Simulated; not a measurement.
# ZrRu3C: results and run times by method

The system is a crystal of composition ZrRu3C. A run at the r²SCAN level (5 atoms, 10×10×10 k mesh) finished in 93 s, on 1 thread of an Arm Neoverse V1.

Cell: 5 atoms, space group Pm-3m, edges of 4.090 Å, angles of 90°, 13.68 Å³ per atom. Single points with forces, stress, bands on a path, DOS, Bader charges, populations and fields on a grid, computed with an electronic-structure code. Settings: a 10×10×10 k mesh; no spin polarisation. Each one ran with 1 thread of an Arm Neoverse V1.

| Method | Basis | Gap (eV) | Pressure (GPa) | Wall time |
| --- | --- | --- | --- | --- |
| LDA | PAW, 420 eV | none | −13.1 | 65 s |
| PBE | PAW, 420 eV | none | 0.0 | 66 s |
| r²SCAN | PAW, 500 eV | none | −3.5 | 93 s |

No ratio to PBE is drawn for r²SCAN, since the runs differ in settings.

The r²SCAN run was launched with `dft run input.yaml --threads 1 --pin off --max-ram 2560MiB --backend cpu --events-out ev --progress --plain --runs-dir out`.

Times are wall-clock times, each measured once on a shared host, where other jobs can slow it. The program was a development build of December 2026, and later builds may differ in speed. Results belong to these settings; their convergence is not shown here.
